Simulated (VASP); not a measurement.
# BN (P6_3/mmc) in VASP: further runs

Aim: see how the results for BN move with the level of theory and the settings. Levels: PBE, PBEsol, RPBE. Tasks: elastic constants, vibrations by perturbation theory, dielectric tensor, single point.

Everything below comes from runs of VASP 6.6.1. Logs are shortened: lines on timing, memory, paths and dates and some standing lists are left out, and cuts for length are marked.

**1. The cell of the first run**

Symmetry: P6_3/mmc, No. 194, hexagonal system. The conventional cell has a = 2.498 Å, b = 2.498 Å, c = 6.636 Å, α = 90.00°, β = 90.00°, γ = 120.00°. N (site symmetry -6m2) has 3 B at 1.44 Å within 1.9 Å. Within 1.9 Å of B (site symmetry -6m2) lie 3 N at 1.44 Å.

**2. Elastic constants, PBE**

INCAR reads:

```
SYSTEM = BN
  PREC = Accurate
  ENCUT = 600
  EDIFF = 1E-8
  ISMEAR = 0
  SIGMA = 0.01
  LREAL = .FALSE.
  LASPH = .TRUE.
  NELM = 60
  ALGO = Normal
  ISIF = 3
  LWAVE = .FALSE.
  LCHARG = .FALSE.
  GGA = PE
  IBRION = 6
  NFREE = 2
  POTIM = 0.015
  NSW = 1
```

KPOINTS reads:

```
Automatic mesh
0
G
  9 9 3
  0 0 0
```

POSCAR reads:

```
BN
1.0
    2.4982400000      0.0000000000      0.0000000000
   -1.2491200000      2.1635393048      0.0000000000
    0.0000000000      0.0000000000      6.6357000000
N B
2 2
Direct
    0.6666666667      0.3333333333      0.2500000000
    0.3333333333      0.6666666667      0.7500000000
    0.6666666667      0.3333333333      0.7500000000
    0.3333333333      0.6666666667      0.2500000000
```

Potentials or basis: VASP PAW PBE potentials, release 64 (N, B).

The run is started by

```bash
> cat potpaw_PBE.64/N/POTCAR potpaw_PBE.64/B/POTCAR > POTCAR
> mpirun -np 1 vasp_std > vasp.out
```

OUTCAR:

```text
SYSTEM = BN
   PREC = Accurate
   ENCUT = 600
   EDIFF = 1E-8
   ISMEAR = 0
   LREAL = .FALSE.
   LASPH = .TRUE.
   NELM = 60
   ISIF = 3
   GGA = PE
   IBRION = 6
   NFREE = 2
   POTIM = 0.015
   NSW = 1

 ion  position               nearest neighbor table
   1  0.667  0.333  0.250-   4 1.44   4 1.44   4 1.44
   2  0.333  0.667  0.750-   3 1.44   3 1.44   3 1.44
   3  0.667  0.333  0.750-   2 1.44   2 1.44   2 1.44
   4  0.333  0.667  0.250-   1 1.44   1 1.44   1 1.44

  LATTYP: Found a hexagonal cell.
 ALAT       =     2.4982400000
 C/A-ratio  =     2.6561499296

  Lattice vectors:

 A1 = (   2.4982400000,   0.0000000000,   0.0000000000)
 A2 = (  -1.2491200000,   2.1635393048,   0.0000000000)
 A3 = (   0.0000000000,   0.0000000000,   6.6357000000)

Analysis of symmetry for initial positions (statically):
=====================================================================
 Subroutine PRICEL returns:
 Original cell was already a primitive cell.

 Routine SETGRP: Setting up the symmetry group for a
 hexagonal supercell.

 Subroutine GETGRP returns: Found 24 space group operations
 (whereof 12 operations were pure point group operations)
 out of a pool of 24 trial point group operations.

The static configuration has the point symmetry D_3d.
 The point group associated with its full space group is D_6h.

Analysis of symmetry for dynamics (positions and initial velocities):
=====================================================================
 Subroutine PRICEL returns:
 Original cell was already a primitive cell.

 Routine SETGRP: Setting up the symmetry group for a
 hexagonal supercell.

 Subroutine GETGRP returns: Found 24 space group operations
 (whereof 12 operations were pure point group operations)
[... 1085 lines left out ...]
      7       2.2868      2.00000
      8       2.2876      2.00000
      9       7.0211      0.00000
     10       7.0214      0.00000
     11      13.6758      0.00000
     12      15.1822      0.00000

 [... further k-points ...]

------------------------ aborting loop because EDIFF is reached ----------------------------------------

  FORCE on cell =-STRESS in cart. coord.  units (eV):
  Direction    XX          YY          ZZ          XY          YZ          ZX
  --------------------------------------------------------------------------------------
  -------------------------------------------------------------------------------------
  Total        1.3634845      1.3634845      0.6093851      0.0000000      0.0000000      0.0000000
  in kB       60.9081056     60.9081056     27.2217928      0.0000000      0.0000000      0.0000000
  external PRESSURE =      49.6793347 kB  Pullay stress =       0.0000000 kB
[... 19 lines left out ...]
  FREE ENERGIE OF THE ION-ELECTRON SYSTEM (eV)
  ---------------------------------------------------
  free  energy   TOTEN  =       -35.1518845466 eV

  energy  without entropy=      -35.1518845466  energy(sigma->0) =      -35.15188455

 INTERNAL STRAIN TENSORS FROM STRAINED CELLS
 ============================================

 INTERNAL STRAIN TENSOR FOR ION    1 for displacements in x,y,z  (eV/Angst):
          X           Y           Z          XY          YZ          ZX
  --------------------------------------------------------------------------------
  x    -0.00000     0.00000    -0.00000    13.28666    -0.00000     0.00000
  y    13.33224   -13.38145    -0.00000     0.00028    -0.00003     0.00008
  z    -0.00000     0.00000     0.00000     0.00000    -0.00137    -0.00000

 INTERNAL STRAIN TENSORS FROM DISPLACED ATOMS
 ============================================

 INTERNAL STRAIN TENSOR FOR ION    1 for displacements in x,y,z  (eV/Angst):
          X           Y           Z          XY          YZ          ZX
  --------------------------------------------------------------------------------
  x     0.00000     0.00000     0.00000    13.30209     0.00000     0.00000
  y    13.30209   -13.30209    -0.00000     0.00000     0.00000     0.00000
  z     0.00000     0.00000     0.00000     0.00000     0.00000     0.00000

 INTERNAL STRAIN TENSOR FOR ION    4 for displacements in x,y,z  (eV/Angst):
          X           Y           Z          XY          YZ          ZX
  --------------------------------------------------------------------------------
  x     0.00000     0.00000     0.00000   -13.13308     0.00000     0.00000
  y   -13.13308    13.13308     0.00000     0.00000     0.00000     0.00000
  z     0.00000    -0.00000     0.00000     0.00000     0.00000     0.00000

 Eigenvectors and eigenvalues of the dynamical matrix
 ----------------------------------------------------

   1 f  =   41.102696 THz   258.255854 2PiTHz 1371.038350 cm-1   169.987014 meV
             X         Y         Z           dx          dy          dz
      1.249120  0.721180  1.658925     0.000004   -0.466727    0.000000
     -0.000000  1.442360  4.976775     0.000004   -0.466727   -0.000000
      1.249120  0.721180  4.976775    -0.000004    0.531193    0.000000
     -0.000000  1.442360  1.658925    -0.000004    0.531193    0.000000
[... 71 lines left out ...]
  12 f/i=    0.001990 THz     0.012506 2PiTHz    0.066395 cm-1     0.008232 meV
             X         Y         Z           dx          dy          dz
      1.249120  0.721180  1.658925    -0.387329    0.363514   -0.000000
     -0.000000  1.442360  4.976775    -0.387329    0.363514   -0.000000
      1.249120  0.721180  4.976775    -0.340322    0.319398   -0.000000
     -0.000000  1.442360  1.658925    -0.340322    0.319398   -0.000000

--------------------------------------------------------------------------------------------------------

 ELASTIC MODULI CONTR FROM IONIC RELAXATION (kBar)
 Direction    XX          YY          ZZ          XY          YZ          ZX
 --------------------------------------------------------------------------------
 XX        -381.7802    381.7802      0.0000     -0.0000      0.0000      0.0000
 YY         381.7802   -381.7802     -0.0000      0.0000      0.0000      0.0000
 ZZ           0.0000     -0.0000     -0.0000      0.0000      0.0000      0.0000
 XY          -0.0000      0.0000      0.0000   -381.7802      0.0000      0.0000
 YZ           0.0000      0.0000      0.0000      0.0000      0.0000      0.0000
 ZX           0.0000      0.0000      0.0000      0.0000      0.0000      0.0000
 --------------------------------------------------------------------------------

 TOTAL ELASTIC MODULI (kBar)
 Direction    XX          YY          ZZ          XY          YZ          ZX
 --------------------------------------------------------------------------------
 XX        8947.4178   2095.5620      5.3856     -0.0000      0.0000      0.0000
 YY        2095.5620   8947.4178      5.3856      0.0000      0.0000      0.0000
 ZZ           5.3856      5.3856    304.8117      0.0000     -0.0000      0.0000
 XY          -0.0000      0.0000      0.0000   3425.9279     -0.0000      0.0000
 YZ           0.0000      0.0000     -0.0000      0.0000     26.3457      0.0000
 ZX           0.0000      0.0000      0.0000      0.0000      0.0000     26.3476
 --------------------------------------------------------------------------------
```

Wall time 2.8 min (1 thread of Intel Xeon 6975P-C (Granite Rapids), shared host); peak memory 0.22 GiB.

Results:

```yaml
Voigt_bulk_modulus: 254 GPa
Highest_phonon_frequency_at_Γ_LO-TO_splitting_left_out: 1371 cm⁻¹
```

Phonon frequencies in cm⁻¹ (negative: imaginary):
| q point | frequencies |
| --- | --- |
| (0.000, 0.000, 0.000) | 0 0 0 44 44 124 743 795 1371 1371 1371 1371 |

Elastic tensor in Voigt notation (GPa, in the Cartesian axes of the cell as first typed):
```
901 216   5   0   0   0
216 901   5   0   0   0
  5   5  33   0   0   0
  0   0   0   3   0   0
  0   0   0   0   3   0
  0   0   0   0   0 343
```

Clamped-ion elastic tensor (GPa):
```
939 177   5   0   0   0
177 939   5   0   0   0
  5   5  33   0   0   0
  0   0   0   3   0   0
  0   0   0   0   3   0
  0   0   0   0   0 381
```

Pressure term: the pressures along x, y and z are 6.1, 6.1 and 2.7 GPa, from OUTCAR's first "in kB" line. That line isn't among those quoted here. VASP's IBRION = 6 tables leave the pressure out of the nine constants of the upper-left block (C11, C12, …, C33). This is a convention, and it matters only for a stressed cell: the moduli and the test of stability need the slopes of stress against strain, which include it. So each of those nine had the mean of the pressures along its two axes added, and the others, such as C44, are unchanged. For a stress that isn't hydrostatic this is approximate, and the constants may still be off by about 3.4 GPa. That makes C11 901 GPa in place of 895, and the Voigt bulk modulus 254 GPa in place of 249. The table in the OUTCAR excerpt is as VASP printed it.

Caveat: the cell is under stress, which shifts elastic constants; this functional lacks dispersion, which binds the layers, so the pressure and a relaxed spacing across them are unreliable.

**3. Vibrations by perturbation theory, PBEsol**

INCAR reads:

```
SYSTEM = BN
  PREC = Accurate
  ENCUT = 520
  EDIFF = 1E-8
  ISMEAR = 0
  SIGMA = 0.01
  LREAL = .FALSE.
  LASPH = .TRUE.
  NELM = 80
  ALGO = Normal
  ISIF = 2
  LWAVE = .FALSE.
  LCHARG = .FALSE.
  GGA = PS
  IBRION = 8
  NSW = 1
  LEPSILON = .TRUE.
```

KPOINTS is that of step 2.

POSCAR is that of step 2.

Potentials or basis: VASP PAW PBE potentials, release 64 (N, B).

The run is started by

```bash
> cat potpaw_PBE.64/N/POTCAR potpaw_PBE.64/B/POTCAR > POTCAR
> mpirun -np 1 vasp_std > vasp.out
```

OUTCAR:

```text
SYSTEM = BN
   PREC = Accurate
   ENCUT = 520
   EDIFF = 1E-8
   ISMEAR = 0
   LREAL = .FALSE.
   LASPH = .TRUE.
   NELM = 80
   ISIF = 2
   GGA = PS
   IBRION = 8
   NSW = 1
   LEPSILON = .TRUE.

 ion  position               nearest neighbor table
   1  0.667  0.333  0.250-   4 1.44   4 1.44   4 1.44
   2  0.333  0.667  0.750-   3 1.44   3 1.44   3 1.44
   3  0.667  0.333  0.750-   2 1.44   2 1.44   2 1.44
   4  0.333  0.667  0.250-   1 1.44   1 1.44   1 1.44

  LATTYP: Found a hexagonal cell.
 ALAT       =     2.4982400000
 C/A-ratio  =     2.6561499296

  Lattice vectors:

 A1 = (   2.4982400000,   0.0000000000,   0.0000000000)
 A2 = (  -1.2491200000,   2.1635393048,   0.0000000000)
 A3 = (   0.0000000000,   0.0000000000,   6.6357000000)

Analysis of symmetry for initial positions (statically):
=====================================================================
 Subroutine PRICEL returns:
 Original cell was already a primitive cell.

 Routine SETGRP: Setting up the symmetry group for a
 hexagonal supercell.

 Subroutine GETGRP returns: Found 24 space group operations
 (whereof 12 operations were pure point group operations)
 out of a pool of 24 trial point group operations.

[... 665 lines left out ...]
  x    -0.00000     0.00000     0.00000   -13.18029     0.00000     0.00000
  y   -13.18029    13.18029    -0.00000     0.00000     0.00000     0.00000
  z    -0.00000     0.00000     0.00000     0.00000    -0.00000     0.00000

 SECOND DERIVATIVES (NOT SYMMETRIZED)
 ------------------------------------
               1X          1Y          1Z          2X          2Y          2Z          3X          3Y          3Z          4X          4Y          4Z
  1X   -42.408487    0.000000    0.000000    0.062981    0.000000    0.000000    0.007474    0.000000    0.000000   42.338032    0.000000    0.000000
  1Y     0.000000  -42.408487    0.000000   -0.000000    0.062981    0.000000    0.000000    0.007474    0.000000    0.000000   42.338032    0.000000
  1Z     0.000000    0.000000  -13.447019    0.000000    0.000000    1.144805    0.000000    0.000000   -0.766825   -0.000000    0.000000   13.069040
  2X     0.062981    0.000000    0.000000  -42.408487    0.000000    0.000000   42.338032    0.000000    0.000000    0.007474    0.000000    0.000000
  2Y    -0.000000    0.062981    0.000000    0.000000  -42.408487    0.000000    0.000000   42.338032    0.000000    0.000000    0.007474    0.000000
  2Z     0.000000    0.000000    1.144805    0.000000    0.000000  -13.447019   -0.000000    0.000000   13.069040    0.000000    0.000000   -0.766825
  3X     0.016315   -0.000000    0.000000   42.343560   -0.000000    0.000000  -42.366298    0.000000    0.000000    0.006422   -0.000000    0.000000
  3Y    -0.000000    0.016315    0.000000   -0.000000   42.343560    0.000000    0.000000  -42.366298    0.000000   -0.000000    0.006422    0.000000
  3Z     0.000000   -0.000000   -0.766226    0.000000    0.000000   13.068907    0.000000   -0.000000  -13.174847    0.000000    0.000000    0.872166
  4X    42.343560   -0.000000    0.000000    0.016315   -0.000000    0.000000    0.006422   -0.000000    0.000000  -42.366298    0.000000    0.000000
  4Y    -0.000000   42.343560    0.000000   -0.000000    0.016315    0.000000   -0.000000    0.006422    0.000000    0.000000  -42.366298    0.000000
  4Z     0.000000    0.000000   13.068907    0.000000   -0.000000   -0.766226    0.000000    0.000000    0.872166    0.000000   -0.000000  -13.174847

 Eigenvectors and eigenvalues of the dynamical matrix
 ----------------------------------------------------

   1 f  =   41.200076 THz   258.867711 2PiTHz 1374.286601 cm-1   170.389746 meV
             X         Y         Z           dx          dy          dz
      1.249120  0.721180  1.658925    -0.000001   -0.466986   -0.000000
     -0.000000  1.442360  4.976775     0.000001    0.466986    0.000000
      1.249120  0.721180  4.976775    -0.000001   -0.530966    0.000000
     -0.000000  1.442360  1.658925     0.000001    0.530966    0.000000
[... 71 lines left out ...]
  12 f/i=    0.003465 THz     0.021770 2PiTHz    0.115571 cm-1     0.014329 meV
             X         Y         Z           dx          dy          dz
      1.249120  0.721180  1.658925    -0.483516    0.219991   -0.000000
     -0.000000  1.442360  4.976775    -0.483516    0.219991   -0.000000
      1.249120  0.721180  4.976775    -0.424806    0.193279   -0.000000
     -0.000000  1.442360  1.658925    -0.424806    0.193279   -0.000000

--------------------------------------------------------------------------------------------------------

 MACROSCOPIC STATIC DIELECTRIC TENSOR IONIC CONTRIBUTION
 ------------------------------------------------------
           1.744700     0.000000     0.000000
           0.000000     1.744700     0.000000
           0.000000     0.000000     0.459720
 ------------------------------------------------------

 ELASTIC MODULI CONTR FROM IONIC RELAXATION (kBar)
 Direction    XX          YY          ZZ          XY          YZ          ZX
 --------------------------------------------------------------------------------
 XX        -451.0889    451.0889      0.0000      0.0000     -0.0000      0.0000
 YY         451.0889   -451.0889     -0.0000     -0.0000      0.0000      0.0000
 ZZ           0.0000     -0.0000     -0.0000     -0.0000      0.0000      0.0000
 XY           0.0000     -0.0000     -0.0000   -451.0889      0.0000      0.0000
 YZ          -0.0000      0.0000      0.0000      0.0000     -0.0000      0.0000
 ZX           0.0000      0.0000      0.0000      0.0000      0.0000      0.0000
 --------------------------------------------------------------------------------

 PIEZOELECTRIC TENSOR IONIC CONTR  for field in x, y, z        (C/m^2)
          XX          YY          ZZ          XY          YZ          ZX
  --------------------------------------------------------------------------------
  x     0.00000    -0.00000    -0.00000     0.00000    -0.00000     0.00000
  y     0.00000    -0.00000    -0.00000    -0.00000     0.00000     0.00000
  z     0.00000    -0.00000    -0.00000     0.00000     0.00000     0.00000
```

Run time: 3 min. Hardware: 1 thread of Intel Xeon Platinum 8488C (Sapphire Rapids), shared host; peak memory 0.23 GiB.

Results:

```
Electronic dielectric tensor (diagonal)                 : 4.81, 4.81, 2.74
Born charges (mean of the diagonal)                     : N -2.05; B +2.05 e
Highest phonon frequency at Γ, LO-TO splitting left out : 1374 cm⁻¹
```

Phonon frequencies in cm⁻¹ (negative: imaginary):
| q point | frequencies |
| --- | --- |
| (0.000, 0.000, 0.000) | 0 0 0 45 45 103 741 791 1374 1374 1374 1374 |

Electronic dielectric tensor:
```
4.81 0.00 0.00
0.00 4.81 0.00
0.00 0.00 2.74
```

Born effective charge tensors (e):
atom 1, N
```
-2.71  0.00  0.00
 0.00 -2.71  0.00
 0.00  0.00 -0.75
```
atom 2, N
```
-2.71  0.00  0.00
 0.00 -2.71  0.00
 0.00  0.00 -0.75
```
atom 3, B
```
2.71 0.00 0.00
0.00 2.71 0.00
0.00 0.00 0.75
```
atom 4, B
```
2.71 0.00 0.00
0.00 2.71 0.00
0.00 0.00 0.75
```

Caveat: the cell wasn't relaxed at this level first, which shifts response properties; the PAW data sets were made with another functional, which shifts forces and pressure a little; this functional lacks dispersion, which binds the layers, so the pressure and a relaxed spacing across them are unreliable.

(Part 1 of 2 ends here.)
